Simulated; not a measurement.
# How long does CCSD(T) take for TaH3?

TaH3 has 4 atoms, and is taken here with a charge of +1 and with spin multiplicity 6, which need not be its ground state. A run at the CCSD(T)/def2-QZVPP level (171 basis functions) finished in 32 s, on one NVIDIA H100 GPU and 2 threads of an AMD EPYC 7R13 (Zen 3). Every run below took under a minute.

Neighbour distances: Ta–H 1.81 to 2.07 Å. Single points, run with an electronic-structure code. Settings: unrestricted; core potential.

| Method | Basis | Energy (hartree) | Correlation energy (hartree) | Wall time | Hardware | Notes |
| --- | --- | --- | --- | --- | --- | --- |
| PBE | def2-SVP (47 functions) | −58.27360 | – | 4.9 s | 1 thread, AMD EPYC 9R45 (Zen 5) |  |
| r²SCAN | def2-SVP (47 functions) | −58.29061 | – | 9.0 s | 1 thread, AMD EPYC 9R45 (Zen 5) |  |
| HF | def2-SVP (47 functions) | −57.69112 | – | 0.51 s | 1 thread, AMD EPYC 9R45 (Zen 5) |  |
| B3LYP | def2-SVP (47 functions) | −58.27481 | – | 6.5 s | 1 thread, AMD EPYC 9R45 (Zen 5) |  |
| PBE0 | def2-SVP (47 functions) | −58.24532 | – | 5.5 s | 1 thread, AMD EPYC 9R45 (Zen 5) |  |
| ωB97M-V | def2-SVP (47 functions) | −58.14363 | – | 26 s | 1 thread, AMD EPYC 9R45 (Zen 5) |  |
| B2PLYP | def2-SVP (47 functions) | −58.05413 | – | 8.0 s | 1 thread, AMD EPYC 9R45 (Zen 5) | 4 frozen orbitals |
| MP2 | def2-SVP (47 functions) | −57.86801 | −0.17689 | 0.54 s | 1 thread, AMD EPYC 9R45 (Zen 5) | no frozen orbitals; no search from other starts; also forces |
| RPA@PBE | def2-SVP (47 functions) | −57.85004 | −0.17396 | 9.5 s | 1 thread, AMD EPYC 9R45 (Zen 5) | 4 frozen orbitals |
| CCSD(T) | def2-SVP (47 functions) | −57.76787 | −0.07675 | 2.4 s | 1 thread, AMD EPYC 9R45 (Zen 5) | 4 frozen orbitals |
| CCSD(T) | def2-QZVPP (171 functions) | −57.81036 | −0.10129 | 32 s | 1 × NVIDIA H100 + 2 threads, AMD EPYC 7R13 (Zen 3) | 4 frozen orbitals |
| CCSDT(Q) | def2-SVP (47 functions) | −57.76812 | −0.07699 | 9.5 s | 1 thread, AMD EPYC 9R45 (Zen 5) | 4 frozen orbitals |

No ratio to PBE/def2-SVP is drawn for the higher levels, because of different hardware or settings or searches for a lower state. CCSDT(Q)/def2-SVP lies 0.25 millihartree below CCSD(T)/def2-SVP.

The CCSD(T)/def2-QZVPP run was launched with `dft run in.yaml --threads 2 --pin off --events-out ev --progress --plain --max-ram 24576MiB --backend cuda --devices 0, --max-vram 18GiB`.

Times are wall-clock times, each measured once on a host shared with other jobs, which makes it rough. Other jobs may have used the GPU too. The times of the program are those of a development build of December 2026. Unless noted, its times include a search for a lower state from other starts. Results belong to these settings; their convergence is not shown here.
